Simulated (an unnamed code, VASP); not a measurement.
# What r²SCAN cost for S

The system is a crystal of composition S. A relaxation of cell and atoms at the r²SCAN level (4 atoms, 14×14×8 k mesh) finished in 12 min in the unnamed code, on 1 thread of an Intel Xeon 6975P-C (Granite Rapids).

Starting cell: 4 atoms, space group Cmce, edges of 6.632, 6.632 and 5.487 Å, angles of 90°, 90° and 151.3°, 28.99 Å³ per atom. Relaxation of cell and atoms, run with the unnamed code. Settings: plane waves to 500 eV with PAW; a 14×14×8 k mesh; no spin polarisation. r²SCAN took 12 min on 1 thread of an Intel Xeon 6975P-C (Granite Rapids). Result: relaxed volume 25.71 Å³/atom, no gap.

Starting cell: 1 atom, edges of 5.857, 4.263 and 4.282 Å, angles of 86.5°, 46.6° and 46.9°, 36.04 Å³ per atom. Relaxation of cell and atoms, computed with VASP 6.6.1. Settings: plane waves to 600 eV with PAW (S); a 28×28×28 k mesh; no spin polarisation; PBE with 4 MPI ranks on an Intel Xeon Platinum 8488C (Sapphire Rapids). Result: relaxed volume 39.33 Å³/atom, no gap.

The r²SCAN run was launched with `dft run input.yaml --threads 1 --pin off --max-ram 2560MiB --backend cpu --events-out ev --progress --plain --runs-dir out`.

Each time is the wall time of a single run on a host shared with other jobs, which makes it rough. The unnamed code was a development build of December 2026, and later builds may differ in speed. Results belong to these settings; their convergence is not shown here.
